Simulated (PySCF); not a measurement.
# What PBE and PBE0 cost for C5H10OSi

C5H10OSi (SMILES C=CC(=O)CC[SiH3]) has 17 atoms, and is taken here as neutral and with spin multiplicity 1. An NMR calculation at the PBE0/pcSseg-1 level (176 basis functions) finished in 29 s in PySCF, on 1 thread of an Intel Xeon Platinum 8488C (Sapphire Rapids).

Neighbour distances include: Si–C 1.91 Å, C–O 1.21 Å, C–C 1.33 to 1.52 Å, Si–H 1.46 to 1.48 Å. NMR calculations with field gradients, run with PySCF 2.14.0 (with in-house routines). Settings: density fitting. Hardware for each run: 1 thread of an Intel Xeon Platinum 8488C (Sapphire Rapids).
- PBE (6-311G**, 194 functions; also a triplet excitation): 48 s; mean C shielding 81.2 ppm, mean H shielding 27.95 ppm, HOMO–LUMO gap 3.09 eV
- PBE0 (pcSseg-1, 176 functions): 29 s; mean C shielding 79.6 ppm, mean H shielding 27.79 ppm, HOMO–LUMO gap 5.58 eV

No ratio is drawn from the two times, since the runs differ in settings.

Each time is the wall time of a single run on a shared host, where other jobs can slow it. The results hold for the settings shown, and need not be converged.
